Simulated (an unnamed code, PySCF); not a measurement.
# The cost of calculations on C2H6SZn

C2H6SZn has 10 atoms, and is taken here as neutral and with spin multiplicity 1. A run at the CCSD(T)/def2-QZVPP level (452 basis functions) needed 50 s in the unnamed code, on one NVIDIA H100 GPU and 2 threads of an AMD EPYC 7R13 (Zen 3).

Neighbour distances include: Zn–S 2.19 Å, Zn–C 1.95 Å, C–C 1.53 Å, S–H 1.35 Å. Single points, computed with the unnamed code.

| Method | Basis | Energy (hartree) | Dipole (D) | Wall time | Hardware | Notes |
| --- | --- | --- | --- | --- | --- | --- |
| LDA | def2-TZVPP | −2252.45335 | 1.98 | 0.90 s | 8 threads, Arm Neoverse V2 | also forces |
| PBE-D4 | def2-TZVPP | −2256.93635 | 1.92 | 1.3 s | 8 threads, Arm Neoverse V2 | also forces |
| B97M-V | def2-TZVPP | −2257.02686 | 1.88 | 5.4 s | 8 threads, Arm Neoverse V2 | also forces |
| r²SCAN-D4 | def2-TZVPP | −2257.39299 | 1.97 | 2.5 s | 8 threads, Arm Neoverse V2 | also forces |
| B3LYP-D4 | def2-TZVPP | −2257.56999 | 1.92 | 2.3 s | 8 threads, Arm Neoverse V2 | also forces |
| PBE0-D4 | def2-TZVPP | −2257.00104 | 1.95 | 2.2 s | 8 threads, Arm Neoverse V2 | also forces |
| ωB97M-V | def2-TZVPP | −2257.31087 | 1.87 | 5.6 s | 8 threads, Arm Neoverse V2 | also forces |
| PBE-QIDH | def2-TZVPP | −2256.65248 | – | 3.0 s | 8 threads, Arm Neoverse V2 |  |
| MP2 | def2-TZVPP | −2255.67469 | – | 1.7 s | 8 threads, Arm Neoverse V2 |  |
| CCSD(T) | def2-TZVPP | −2255.70802 | – | 73 s | 8 threads, Arm Neoverse V2 |  |
| CCSD(T) | def2-QZVPP (452 functions) | −2256.14819 | – | 50 s | 1 × NVIDIA H100 + 2 threads, AMD EPYC 7R13 (Zen 3) |  |

On like hardware and at like settings, r²SCAN-D4/def2-TZVPP took about 2.0 times as long as PBE-D4/def2-TZVPP, and ωB97M-V/def2-TZVPP about 4.4 times. No ratio to PBE-D4/def2-TZVPP is drawn for some of the others, since the runs differ in hardware or settings.

Another geometry was used too. Neighbour distances include: Zn–S 2.18 Å, Zn–C 1.95 Å, C–C 1.53 Å, S–H 1.34 Å. Single points, run with PySCF 2.14.0. Settings: density fitting. Hardware for each run: 2 threads of an Intel Xeon Platinum 8259CL (Cascade Lake).

| Method | Basis | Energy (hartree) | Correlation energy (hartree) | HOMO–LUMO gap (eV) | Dipole (D) | Notes |
| --- | --- | --- | --- | --- | --- | --- |
| PBE-D4 | def2-TZVPP (252 functions) | −2256.93633 | – | 4.70 | 1.90 |  |
| r²SCAN-D4 | def2-TZVPP (252 functions) | −2257.39349 | – | 5.28 | 1.95 |  |
| B3LYP-D4 | def2-TZVPP (252 functions) | −2257.57040 | – | 6.12 | 1.90 |  |
| B2PLYP | def2-TZVPP (252 functions) | −2257.09659 | – | – | – | 12 frozen orbitals |
| MP2 | def2-TZVPP (252 functions) | −2256.00555 | −1.37660 | – | – | 12 frozen orbitals |
| CCSD(T) | def2-TZVP (183 functions) | −2255.81925 | −1.19304 | – | – | 12 frozen orbitals |

The CCSD(T)/def2-TZVP run was launched with `python input.py`.

Times are wall-clock times, each measured once on a shared host, where other jobs can slow it. Other jobs may have used the GPU too. The unnamed code was a development build of December 2026, and later builds may differ in speed. Unless noted, its times include a search for a lower state from other starts. The results hold for the settings shown, and need not be converged.
